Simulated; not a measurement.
# Timings for Sn5: PBE, RPA@PBE and more

Sn5 has 5 atoms, and is taken here with a charge of −1 and with spin multiplicity 2. A run at the RPA@PBE/def2-TZVPD level (280 basis functions) took 70 s, on 4 threads of an Arm Neoverse N1, building on an earlier run. Every run below took under five minutes.

Neighbour distances: Sn–Sn 2.87 to 3.25 Å. Single points, computed with an electronic-structure code. Settings: unrestricted; no search from other starts. Hardware for each run: 4 threads of an Arm Neoverse N1.

| Method | Basis | Energy (hartree) | Correlation energy (hartree) | Wall time | Notes |
| --- | --- | --- | --- | --- | --- |
| BLYP-D4 | def2-TZVPD (280 functions) | −1071.54262 | – | 29 s | core potential; started from an earlier run |
| PBE-D4 | def2-TZVPD (280 functions) | −1071.79471 | – | 23 s | core potential; started from an earlier run; also forces |
| r²SCAN-D4 | def2-TZVPD (280 functions) | −1072.18115 | – | 55 s | core potential; started from an earlier run |
| HF | STO-3G (135 functions) | −29816.42983 | – | 30 s |  |
| BHLYP-D4 | def2-TZVPD (280 functions) | −1071.42403 | – | 2.3 min | core potential; started from an earlier run |
| PBE0-D4 | def2-TZVPD (280 functions) | −1071.81819 | – | 66 s | core potential; started from an earlier run |
| MP2 | def2-TZVPD (280 functions) | −1068.58335 | −1.63371 | 69 s | 20 frozen orbitals; core potential; started from an earlier run |
| RPA@PBE | def2-TZVPD (280 functions) | −1069.00053 | −2.12660 | 70 s | 20 frozen orbitals; core potential; started from an earlier run |

No ratio to PBE-D4/def2-TZVPD is drawn for the higher levels, since the runs differ in settings. The highest filled level lies above zero in at least one run, where the extra charge is then held only by the finite basis. ⟨S²⟩ of the unrestricted determinant reaches 0.93, against 0.75 for a pure spin state.

The RPA@PBE/def2-TZVPD run was launched with `dft run in.yaml --threads 4 --pin off --events-out ev --progress --plain --max-ram 8704MiB`.

Times are wall-clock times, each measured once on a shared host, where other jobs can slow it. The program was a development build of December 2026, and later builds may differ in speed. Results belong to these settings; their convergence is not shown here.
